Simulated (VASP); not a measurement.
# What PBE and r²SCAN cost for K2Be2O3

The system is a crystal of composition K2Be2O3. A run at the r²SCAN level (14 atoms, 5×3×4 k mesh) finished in 26 min in VASP, with 1 MPI rank on an Intel Xeon Platinum 8375C (Ice Lake).

Cell: 14 atoms, space group P2_1/c, edges of 4.956, 8.188 and 6.437 Å, angles of 90°, 115° and 90°, 16.91 Å³ per atom. Single points with forces, stress and field gradients, run with VASP 6.6.1. Settings: a 5×3×4 k mesh; no spin polarisation.
- PBE (plane waves to 520 eV with PAW (Be, K_sv, O)): 7.7 min with 1 MPI rank on an AMD EPYC 7R13 (Zen 3); gap 3.34 eV, pressure 0.2 GPa, largest force 0.053 eV/Å
- r²SCAN (plane waves to 580 eV with PAW (Be, K_sv, O)): 26 min with 1 MPI rank on an Intel Xeon Platinum 8375C (Ice Lake); gap 3.83 eV, pressure −1.9 GPa, largest force 0.277 eV/Å

No ratio is drawn from the two times, since the runs differ in hardware and settings. The time of r²SCAN includes a first step with PBE, which took 7.2 min. A busy host probably lengthened the run of PBE.

Each step of the r²SCAN run was launched with `mpirun -np 1 vasp_std > vasp.out`.

Times are wall-clock times, each measured once on a shared host, where other jobs can slow it. Gaps are read on the k mesh, which can miss the band edges. The results hold for the settings shown, and need not be converged.
